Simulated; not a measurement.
# What HF and r²SCAN cost for CH3AlOSi

CH3AlOSi has 7 atoms, and is taken here as neutral and with spin multiplicity 1. A run at the r²SCAN-D4/def2-SVP level (79 basis functions) needed 1.6 s, on 2 threads of an Arm Neoverse V1.

Neighbour distances: Si–O 1.59 Å, Al–C 1.86 Å, C–O 1.27 Å, Si–H 1.48 Å. No bond of normal length joins CHAlOSi, H and H, which come within 0.93 Å. Single points, run with an electronic-structure code. Each run used 2 threads of an Arm Neoverse V1.
- r²SCAN-D4 (def2-SVP, 79 functions; no search from other starts): 1.6 s; energy −646.45113 hartree
- HF (STO-3G, 31 functions): 0.20 s; energy −637.27585 hartree

No cost ratio is given, since the runs differ in settings.

The r²SCAN-D4/def2-SVP run was launched with `dft run input.yaml --threads 2 --pin off --max-ram 4350MiB --events-out events.jsonl --progress --plain --runs-dir runs`.

Times are wall-clock times, each measured once on a host shared with other jobs, which makes it rough. The program was a development build of December 2026, and later builds may differ in speed. Unless noted, its times include a search for a lower state from other starts. Results belong to these settings; their convergence is not shown here.
